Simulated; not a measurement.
# Timings for La8Zr2Ga6O24: PBEsol and r²SCAN

The system is a supercell of composition La8Zr2Ga6O24. A run at the r²SCAN level (40 atoms, 1×1×1 shifted k mesh) finished in 11 s, on 8 threads of an Intel Xeon Platinum 8488C (Sapphire Rapids).

Starting cell: 40 atoms, edges of 7.729 Å, angles of 90°, 11.54 Å³ per atom. Relaxation of the atoms, run with an electronic-structure code. Further output: populations. Settings: plane waves to 420 eV with PAW; a 1×1×1 shifted k mesh; no spin polarisation; symmetry off. PBEsol took 26 s on 8 threads of an Intel Xeon 6975P-C (Granite Rapids). Result: gap 0.32 eV.

Cell: 40 atoms, edges of 7.729 Å, angles of 90°, 11.54 Å³ per atom. Its atoms' positions may differ from those above. Single point with forces, populations, fields on a grid and analysis of states, run with an electronic-structure code. Settings: plane waves to 500 eV with PAW; a 1×1×1 shifted k mesh; no spin polarisation; symmetry off. r²SCAN took 11 s on 8 threads of an Intel Xeon Platinum 8488C (Sapphire Rapids). Result: gap 0.33 eV, largest force 0.220 eV/Å.

The r²SCAN run was launched with `dft run in.yaml --threads 8 --pin off --max-ram 13300MiB --runs-dir r --events-out ev --progress --plain`.

Each time is the wall time of a single run on a host shared with other jobs, which makes it rough. The program was a development build of December 2026, and later builds may differ in speed. Gaps lie between the cell's highest filled and lowest empty level on the k mesh. The 1×1×1 mesh is coarse, and a denser one would cost more. The results hold for the settings shown, and need not be converged.
